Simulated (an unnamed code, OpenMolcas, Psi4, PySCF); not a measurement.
What PBE and CCSD(T) cost for Li2H2O2

Li2H2O2 has 6 atoms, and is taken here as neutral and with spin multiplicity 1. A run at the CCSD(T)/def2-TZVPP level (128 basis functions) took 5.5 s in the unnamed code, on 4 threads of an Arm Neoverse V2, building on an earlier run.

Neighbour distances: Li–O 1.76 Å, Li–Li 2.24 Å, O–H 0.95 Å. Single points, run with the unnamed code. Settings: no search from other starts. Each one ran with 4 threads of an Arm Neoverse V2.

Method        Basis                       Energy (hartree)  Correlation energy (hartree)  HOMO–LUMO gap (eV)  Wall time  Notes
BLYP-D4       def2-TZVP (102 functions)   −166.90192        –                             4.13                0.55 s     started from an earlier run
PBE           6-31G* (60 functions)       −166.61733        –                             –                   0.45 s     also forces
r²SCAN-D4     def2-TZVP (102 functions)   −166.83353        –                             5.16                0.90 s     started from an earlier run
HF            6-31G (40 functions)        −165.90577        –                             11.89               0.10 s
CAM-B3LYP-D4  def2-TZVP (102 functions)   −166.85824        –                             8.39                0.55 s     started from an earlier run
HSE06-D4      def2-TZVP (102 functions)   −166.70785        –                             5.70                0.55 s     started from an earlier run
ωB97M-V       def2-TZVP (102 functions)   −166.85740        –                             9.55                1.7 s      started from an earlier run
MP2           def2-TZVP (102 functions)   −166.59442        −0.58840                      –                   0.25 s     2 frozen orbitals; started from an earlier run
RPA@PBE       def2-TZVP (102 functions)   −166.89697        −0.91784                      –                   0.80 s     2 frozen orbitals; started from an earlier run
CCSD(T)       def2-TZVPP (128 functions)  −166.63663        −0.62694                      –                   5.5 s      2 frozen orbitals; started from an earlier run

No ratio to PBE/6-31G* is drawn for the higher levels, since the runs differ in settings.

Another geometry was used too. Neighbour distances: Li–O 1.75 Å, Li–Li 2.24 Å, O–H 0.95 to 0.96 Å. Single points, run with PySCF 2.14.0.

Method     Basis                       Energy (hartree)  HOMO–LUMO gap (eV)  Hardware
PBE        def2-SVP (56 functions)     −166.50909        3.78                1 thread, Arm Neoverse V2
G₀W₀@BLYP  def2-TZVPP (128 functions)  –                 9.23                1 thread, Arm Neoverse V1

The GW gap is that between quasiparticle levels.

The geometry is the same as just above. Single points, run with Psi4 1.11.

Method      Basis                        Energy (hartree)  Correlation energy (hartree)  HOMO–LUMO gap (eV)  Hardware                                                     Notes
PBE         aug-cc-pVDZ (110 functions)  −166.66923        –                             4.26                1 thread, Intel Xeon Platinum 8275CL (Skylake/Cascade Lake)  also forces
r²SCAN      aug-cc-pVDZ (110 functions)  −166.79307        –                             5.07                1 thread, Intel Xeon Platinum 8275CL (Skylake/Cascade Lake)  also forces
B3LYP       6-31G* (60 functions)        −166.84603        –                             5.66                1 thread, AMD EPYC 7R43 (Zen 3)                              also forces
DSD-PBEP86  aug-cc-pVDZ (110 functions)  −166.56249        –                             –                   1 thread, Intel Xeon at 2.7 GHz                              2 frozen orbitals; density fitting for correlation
MP3         aug-cc-pVDZ (110 functions)  −166.44557        −0.47599                      –                   1 thread, Intel Xeon at 2.7 GHz                              2 frozen orbitals

The geometry is the same as just above. Single points, run with OpenMolcas 26.06. Each one ran with 1 thread of an Arm Neoverse V2.

Method   Basis                    Energy (hartree)  Correlation energy (hartree)  HOMO–LUMO gap (eV)  Notes
PBE      pcseg-2 (118 functions)  −166.71432        –                             4.28                also forces
HF       def2-SVP (56 functions)  −165.80834        –                             11.51               also forces
B3LYP    def2-SVP (56 functions)  −166.73896        –                             5.43                also forces
CCSD(T)  3-21G (40 functions)     −165.31170        −0.27407                      –                   2 frozen orbitals

No ratio to PBE/pcseg-2 is drawn for B3LYP/def2-SVP or CCSD(T)/3-21G, since the runs differ in settings.

The CCSD(T)/def2-TZVPP run was launched with:
    dft run in.yaml --threads 4 --pin off --events-out ev --progress --plain --max-ram 3916MiB

Each time is the wall time of a single run on a shared host, where other jobs can slow it. The times of the unnamed code are those of a development build of December 2026. Results belong to these settings; their convergence is not shown here.
